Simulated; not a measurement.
# Mo4Ru: results and run times by method

The system is a crystal of composition Mo4Ru. A run at the r²SCAN level (5 atoms, 10×10×10 k mesh) took 1.9 min, on 4 threads of an Intel Xeon Platinum 8375C (Ice Lake). Every run below took under five minutes.

Cell: 5 atoms, space group Fmmm, edges of 11.218, 11.107 and 2.737 Å, angles of 85.3°, 80.7° and 14.1°, 15.55 Å³ per atom. Single points with forces, stress and bands on a path, run with an electronic-structure code. Settings: all-electron LAPW; a 10×10×10 k mesh; no spin polarisation. Each run used 4 threads of an Intel Xeon Platinum 8375C (Ice Lake).

| Method | Gap (eV) | Pressure (GPa) | Largest force (eV/Å) | Wall time |
| --- | --- | --- | --- | --- |
| LDA | none | −14.5 | 0.128 | 1.8 min |
| PBEsol | none | −9.8 | 0.108 | 1.7 min |
| r²SCAN | none | −4.9 | 0.141 | 1.9 min |

On like hardware and at like settings, r²SCAN took about 1.1 times as long as LDA.

The r²SCAN run was launched with `dft run input.yaml --threads 4 --pin off --max-ram 12288MiB --backend cpu --events-out ev --progress --plain --runs-dir out`.

Times are wall-clock times, each measured once on a host shared with other jobs, which makes it rough. The times of the program are those of a development build of December 2026. The results hold for the settings shown, and need not be converged.
